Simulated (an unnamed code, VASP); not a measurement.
# TlP3Te2: results and run times by method

The system is a crystal of composition TlP3Te2. A relaxation of cell and atoms at the r²SCAN+rVV10 level (6 atoms, 6×6×2 k mesh) took 36 min in VASP, with 1 MPI rank on an AMD EPYC (Zen 5).

Starting cell: 6 atoms, space group P-3m1, edges of 3.962, 3.962 and 9.967 Å, angles of 90°, 90° and 120°, 22.58 Å³ per atom. Relaxation of cell and atoms, computed with VASP 6.6.1. Settings: plane waves to 550 eV with PAW (P, Te, Tl_d); a 6×6×2 k mesh; no spin polarisation. r²SCAN+rVV10 took 36 min with 1 MPI rank on an AMD EPYC (Zen 5). Result: relaxed volume 23.18 Å³/atom, no gap.

The time of r²SCAN+rVV10 includes a first relaxation with PBE, which took 5.7 min.

Starting cell: 6 atoms, space group P-3m1, edges of 4.527, 4.527 and 11.081 Å, angles of 90°, 90° and 120°, 32.78 Å³ per atom. Relaxation of cell and atoms, run with the unnamed code. Further output: fields on a grid. Settings: plane waves to 420 eV with PAW; a 6×6×2 k mesh; no spin polarisation; PBEsol. Result: relaxed volume 22.58 Å³/atom, no gap.

Each step of the r²SCAN+rVV10 run was launched with `mpirun -np 1 vasp_std > vasp.out`.

Each time is the wall time of a single run on a host shared with other jobs, which makes it rough. The unnamed code was a development build of December 2026. The results hold for the settings shown, and need not be converged.
